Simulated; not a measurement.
# How long does HSE06 take for Zr32BO64?

The system is a supercell of composition Zr32BO64 with a charge of +1 per cell. A run at the HSE06 level (97 atoms, 1×1×1 k mesh) took 2.7 min, on 8 threads of an Arm Neoverse V2, building on an earlier run. Every run below took under five minutes.

Cell: 97 atoms, edges of 10.241, 10.241 and 10.568 Å, angles of 90°, 11.43 Å³ per atom. Single points with forces, computed with an electronic-structure code. Settings: a 1×1×1 k mesh; no spin polarisation. Hardware for each run: 8 threads of an Arm Neoverse V2.

| Method | Basis | Gap (eV) | Largest force (eV/Å) | Wall time | Notes |
| --- | --- | --- | --- | --- | --- |
| PBE | PAW (an earlier set), 420 eV | 2.08 | 0.030 | 5.9 s | started from an earlier run |
| r²SCAN | PAW (an earlier set), 500 eV | 2.35 | 0.222 | 17 s |  |
| HSE06 | PAW (an earlier set), 420 eV | 3.13 | 0.351 | 2.7 min | started from an earlier run; also populations and analysis of states |

No ratio to PBE is drawn for r²SCAN or HSE06, since the runs differ in settings. The gap is 1.05 eV wider with HSE06 than with PBE.

The HSE06 run was launched with `dft run input.yaml --threads 8 --pin off --max-ram 19783MiB --backend cpu --events-out ev --progress --plain --runs-dir out`.

Each time is the wall time of a single run on a shared host, where other jobs can slow it. The program was a development build of December 2026, and later builds may differ in speed. Gaps lie between the cell's highest filled and lowest empty level on the k mesh. Results belong to these settings; their convergence is not shown here.
